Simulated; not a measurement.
The cost of calculations on CH5BeFSi

CH5BeFSi (SMILES [F][Be][CH2][SiH3]) has 9 atoms, and is taken here as neutral and with spin multiplicity 1. A run at the CCSD(T)/def2-TZVP level (148 basis functions) needed 44 s, on 1 thread of an Arm Neoverse V1. Every run below took under a minute.

Neighbour distances include: Si–C 1.88 Å, Be–F 1.39 Å, Be–C 1.66 Å, Si–H 1.49 Å. Single points, computed with an electronic-structure code. Hardware for each run: 1 thread of an Arm Neoverse V1.

Method   Basis                       Energy (hartree)  Correlation energy (hartree)  HOMO–LUMO gap (eV)  Dipole (D)  Wall time  Notes
PBE0     def2-TZVPD (187 functions)  −445.05594        –                             8.25                1.45        8.4 s      also forces
CCSD(T)  def2-TZVP (148 functions)   −444.62346        −0.67271                      –                   –           44 s       7 frozen orbitals

No cost ratio is given, since the runs differ in settings.

Another geometry was used too. Neighbour distances include: Si–C 1.90 Å, Be–F 1.38 Å, Be–C 1.71 Å, Si–H 1.47 Å. Single point, computed with an electronic-structure code. Settings: def2-SVP (80 functions); no search from other starts. r²SCAN-D4 took 2.1 s on 1 thread of an Arm Neoverse V1. Result: energy −444.95512 hartree.

The CCSD(T)/def2-TZVP run was launched with:
    dft run input.yaml --threads 1 --pin off --max-ram 2610MiB --events-out events.jsonl --progress --plain --runs-dir runs

Each time is the wall time of a single run on a shared host, where other jobs can slow it. The times of the program are those of a development build of December 2026. Unless noted, its times include a search for a lower state from other starts. The results hold for the settings shown, and need not be converged.
